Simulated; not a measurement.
# CH6BrNOSi at 8 levels of theory: results, times and hardware

CH6BrNOSi (SMILES CN[SiH](O)Br) has 11 atoms, and is taken here as neutral and with spin multiplicity 1. A run at the CCSD(T)/def2-TZVPP level (267 basis functions) needed 3.6 s, on one NVIDIA H100 GPU and 2 threads of an AMD EPYC 7R13 (Zen 3). Every run below took under a minute.

Neighbour distances include: Si–Br 2.23 Å, Si–O 1.64 Å, Si–N 1.70 Å, C–N 1.45 Å. Single points, computed with an electronic-structure code.

| Method | Basis | Energy (hartree) | Correlation energy (hartree) | HOMO–LUMO gap (eV) | Dipole (D) | Wall time | Hardware | Notes |
| --- | --- | --- | --- | --- | --- | --- | --- | --- |
| PBE-D4 | def2-TZVPP (267 functions) | −3034.81741 | – | 5.63 | 3.28 | 4.6 s | 2 threads, AMD EPYC 7R13 (Zen 3) | also forces |
| r²SCAN-D4 | def2-TZVPP (267 functions) | −3035.42300 | – | 6.51 | 3.37 | 8.5 s | 2 threads, AMD EPYC 7R13 (Zen 3) | also forces |
| B3LYP-D4 | def2-TZVPP (267 functions) | −3035.62077 | – | 7.33 | 3.35 | 10 s | 2 threads, AMD EPYC 7R13 (Zen 3) | also forces |
| PBE0-D4 | def2-TZVPP (267 functions) | −3034.94757 | – | 7.90 | – | 6.5 s | 2 threads, AMD EPYC 7R13 (Zen 3) |  |
| ωB97M-V | def2-TZVPP (267 functions) | −3035.32320 | – | 11.72 | 3.37 | 21 s | 2 threads, AMD EPYC 7R13 (Zen 3) | also forces |
| B2PLYP | def2-TZVPP (267 functions) | −3034.92118 | – | – | – | 12 s | 2 threads, AMD EPYC 7R13 (Zen 3) | 17 frozen orbitals |
| MP2 | def2-QZVPP (510 functions) | −3033.70716 | −1.39715 | – | – | 5.0 s | 1 × NVIDIA H100 + 2 threads, AMD EPYC 7R13 (Zen 3) | 17 frozen orbitals |
| CCSD(T) | def2-TZVPP (267 functions) | −3033.33762 | −1.09489 | – | – | 3.6 s | 1 × NVIDIA H100 + 2 threads, AMD EPYC 7R13 (Zen 3) | 17 frozen orbitals |

With matching settings and hardware, r²SCAN-D4/def2-TZVPP took about 1.8 times as long as PBE-D4/def2-TZVPP, and ωB97M-V/def2-TZVPP about 4.5 times. No ratio to PBE-D4/def2-TZVPP is drawn for some of the others, since the runs differ in hardware or settings.

Neighbour distances at the start include: Si–Br 2.25 Å, Si–O 1.67 Å, Si–N 1.73 Å, C–N 1.46 Å. Geometry optimisation, run with an electronic-structure code. Settings: def2-TZVP (214 functions). PBE0-D4 took 20 s on one NVIDIA H100 GPU and 2 threads of an AMD EPYC 7R13 (Zen 3). Result: energy −3034.94378 hartree, dipole 3.40 D.

The CCSD(T)/def2-TZVPP run was launched with `dft run in.yaml --threads 2 --pin off --events-out ev --progress --plain --max-ram 22528MiB --backend cuda --devices 0, --max-vram 18GiB`.

Times are wall-clock times, each measured once on a shared host, where other jobs can slow it. Other jobs may have used the GPU too. The program was a development build of December 2026, and later builds may differ in speed. Unless noted, its times include a search for a lower state from other starts. The results hold for the settings shown, and need not be converged.
